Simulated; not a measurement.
# What PBE and r²SCAN cost for ZnS4

The system is a crystal of composition ZnS4. A run at the r²SCAN level (5 atoms, 8×8×4 k mesh) finished in 46 s, on 1 thread of an Arm Neoverse V1.

Cell: 5 atoms, space group C2, edges of 4.010, 4.010 and 7.511 Å, angles of 104.1°, 104.1° and 73.7°, 22.09 Å³ per atom. Single points, computed with an electronic-structure code. Settings: an 8×8×4 k mesh; no spin polarisation. Hardware for each run: 1 thread of an Arm Neoverse V1.

| Method | Basis | Gap (eV) | Pressure (GPa) | Largest force (eV/Å) | Wall time | Notes |
| --- | --- | --- | --- | --- | --- | --- |
| PBE | PAW, 420 eV | 1.45 | – | – | 23 s | started from an earlier run; also analysis of states |
| r²SCAN | PAW, 500 eV | 1.70 | −1.9 | 0.226 | 46 s | also forces and stress |

No ratio is drawn from the two times, since the runs differ in settings.

The r²SCAN run was launched with `dft run input.yaml --threads 1 --pin off --max-ram 2560MiB --backend cpu --events-out ev --progress --plain --runs-dir out`.

Each time is the wall time of a single run on a host shared with other jobs, which makes it rough. The program was a development build of December 2026, and later builds may differ in speed. Gaps are read on the k mesh, which can miss the band edges. The results hold for the settings shown, and need not be converged.
